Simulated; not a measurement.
# How long does HSE06 take for Ga32As31Se?

The system is a supercell of composition Ga32As31Se with a charge of +2 per cell. A run at the HSE06 level (64 atoms, 1×1×1 shifted k mesh) took 2.6 min, on one NVIDIA GB300 GPU and 8 threads of an Arm Neoverse V2. Every run below took under five minutes.

Cell: 64 atoms, edges of 11.320 Å, angles of 90°, 22.67 Å³ per atom. Single points with forces, populations and analysis of states, run with an electronic-structure code. Settings: a 1×1×1 shifted k mesh; spin-polarised; symmetry off. Each one ran with one NVIDIA GB300 GPU and 8 threads of an Arm Neoverse V2.

| Method | Basis | Gap (eV) | Largest force (eV/Å) | Net moment (μB) | Wall time |
| --- | --- | --- | --- | --- | --- |
| r²SCAN | PAW, 500 eV | 0.04 | 0.051 | 0.91 | 16 s |
| HSE06 | PAW, 420 eV | – | 0.071 | – | 2.6 min |

No ratio is drawn from the two times, since the runs differ in settings. At one k point in this cell, the results of HSE06 may be off.

The HSE06 run was launched with `dft run in.yaml --threads 8 --pin off --max-ram 118750MiB --runs-dir r --events-out ev --progress --plain --backend cuda --devices 0,`.

Each time is the wall time of a single run on a host shared with other jobs, which makes it rough. Other jobs may have used the GPU too. The times of the program are those of a development build of December 2026. With spin, its times can include a search for a lower state. Gaps lie between the cell's highest filled and lowest empty level on the k mesh. Results belong to these settings; their convergence is not shown here.
